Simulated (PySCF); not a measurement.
# C6H13PS at 2 levels of theory: results, times and hardware

C6H13PS (SMILES CC1CC[PH](=S)C1C) has 21 atoms, and is taken here as neutral and with spin multiplicity 1. An NMR calculation at the B3LYP/pcSseg-1 level (215 basis functions) took 43 s in PySCF, on 1 thread of an Arm Neoverse V1. Every run below took under a minute.

Neighbour distances include: P–S 1.94 Å, C–P 1.85 Å, C–C 1.52 to 1.54 Å, P–H 1.43 Å. NMR calculations, run with PySCF 2.14.0 (with in-house routines). Settings: pcSseg-1 (215 functions); density fitting. Each run used 1 thread of an Arm Neoverse V1.
- B3LYP: 43 s; mean C shielding 147.1 ppm, mean H shielding 29.56 ppm, HOMO–LUMO gap 6.23 eV
- PBE0 (continuum solvent, chloroform): 45 s; mean C shielding 153.8 ppm, mean H shielding 29.38 ppm, HOMO–LUMO gap 7.19 eV

No cost ratio is given, since the runs differ in settings.

Times are wall-clock times, each measured once on a host shared with other jobs, which makes it rough. Results belong to these settings; their convergence is not shown here.
